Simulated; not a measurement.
# How long does CCSD(T) take for Al2H2?

Al2H2 has 4 atoms, and is taken here as neutral and with spin multiplicity 1. A run at the CCSD(T)/def2-TZVPD level (104 basis functions) needed 0.85 s, on 4 threads of an Arm Neoverse V1, building on an earlier run. Every run below took under ten seconds.

Neighbour distances: Al–Al 2.47 Å, Al–H 1.84 Å. Single points, run with an electronic-structure code. Settings: started from an earlier run. Each one ran with 4 threads of an Arm Neoverse V1.

| Method | Basis | Energy (hartree) | Correlation energy (hartree) | HOMO–LUMO gap (eV) | Dipole (D) | Wall time | Notes |
| --- | --- | --- | --- | --- | --- | --- | --- |
| PBE-D4 | def2-TZVP (86 functions) | −485.74196 | – | 1.64 | – | 0.40 s | no search from other starts |
| revPBE-D4 | def2-TZVP (86 functions) | −485.91873 | – | 1.66 | – | 0.40 s | no search from other starts |
| r²SCAN-D4 | def2-TZVP (86 functions) | −485.94916 | – | 1.82 | 1.02 | 1.0 s | no search from other starts; also forces |
| B3LYP-D4 | def2-TZVP (86 functions) | −486.06252 | – | 2.89 | – | 0.45 s | no search from other starts |
| PBE0-D4 | def2-TZVP (86 functions) | −485.78147 | – | 3.15 | – | 0.60 s |  |
| r²SCANh-D4 | def2-TZVP (86 functions) | −485.94448 | – | 2.39 | – | 1.0 s | no search from other starts |
| B2PLYP | def2-TZVP (86 functions) | −485.76777 | – | – | – | 0.65 s | 10 frozen orbitals; no search from other starts |
| MP2 | def2-TZVP (86 functions) | −485.08035 | −0.14363 | – | – | 0.30 s | 10 frozen orbitals; no search from other starts |
| RPA@PBE | def2-TZVP (86 functions) | −485.22302 | −0.31337 | – | – | 0.70 s | 10 frozen orbitals; no search from other starts |
| CCSD(T) | def2-TZVPD (104 functions) | −485.12469 | −0.18783 | – | – | 0.85 s | 10 frozen orbitals; no search from other starts |

No ratio to PBE-D4/def2-TZVP is drawn for the higher levels, because of different settings or a start from an earlier run.

The CCSD(T)/def2-TZVPD run was launched with `dft run in.yaml --threads 4 --pin off --events-out ev --progress --plain --max-ram 3916MiB`.

Each time is the wall time of a single run on a shared host, where other jobs can slow it. The program was a development build of December 2026, and later builds may differ in speed. Unless noted, its times include a search for a lower state from other starts. The results hold for the settings shown, and need not be converged.
